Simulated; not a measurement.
What PBE and r²SCAN cost for Hf5Te4

The system is a crystal of composition Hf5Te4. A run at the r²SCAN level (9 atoms, 8×8×8 k mesh) needed 59 s, on 2 threads of an AMD EPYC 9R45 (Zen 5). Every run below took under five minutes.

Cell: 9 atoms, space group I4/m, edges of 3.788, 7.802 and 7.802 Å, angles of 86.6°, 75.9° and 75.9°, 24.12 Å³ per atom. Single points with forces, stress, Bader charges and fields on a grid, run with an electronic-structure code. Settings: plane waves to 500 eV with PAW; an 8×8×8 k mesh; no spin polarisation. Each one ran with 2 threads of an AMD EPYC 9R45 (Zen 5).

Method  Gap (eV)  Pressure (GPa)  Largest force (eV/Å)  Wall time
PBE     none      1.4             0.209                 48 s
r²SCAN  none      0.3             0.021                 59 s

No cost ratio is given, since the runs differ in settings.

The r²SCAN run was launched with:
    dft run input.yaml --threads 2 --pin off --max-ram 4096MiB --backend cpu --events-out ev --progress --plain --runs-dir out

Each time is the wall time of a single run on a host shared with other jobs, which makes it rough. The times of the program are those of a development build of December 2026. Results belong to these settings; their convergence is not shown here.
